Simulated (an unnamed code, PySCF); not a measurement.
# How long does CCSD(T) take for C2H6Al?

C2H6Al (SMILES [CH2][AlH][CH3]) has 9 atoms, and is taken here as neutral and with spin multiplicity 4, which need not be its ground state. A run at the CCSD(T)/6-31+G* level (70 basis functions) took 39 s in PySCF, on 1 thread of an Intel Xeon Platinum 8259CL (Cascade Lake).

Neighbour distances: Al–C 1.93 to 1.95 Å, Al–H 1.59 Å, C–H 1.09 to 1.10 Å. Single points, computed with PySCF 2.14.0. Settings: unrestricted.

| Method | Basis | Energy (hartree) | Correlation energy (hartree) | Dipole (D) | Wall time | Hardware | Notes |
| --- | --- | --- | --- | --- | --- | --- | --- |
| HF | def2-SVP (76 functions) | −320.75581 | – | 5.22 | 6.9 s | 1 thread, Arm Neoverse V1 |  |
| CCSD(T) | 6-31+G* (70 functions) | −321.18969 | −0.33685 | – | 39 s | 1 thread, Intel Xeon Platinum 8259CL (Cascade Lake) | 7 frozen orbitals |

No ratio is drawn from the two times, since the runs differ in hardware and settings.

The geometry is the same as above. Single point, run with the unnamed code. Settings: 6-31G* (61 functions); unrestricted B3LYP on 1 thread of an Arm Neoverse V1. Result: energy −321.98491 hartree.

The CCSD(T)/6-31+G* run was launched with `OMP_NUM_THREADS=1 python calc.py`.

Each time is the wall time of a single run on a host shared with other jobs, which makes it rough. The results hold for the settings shown, and need not be converged.
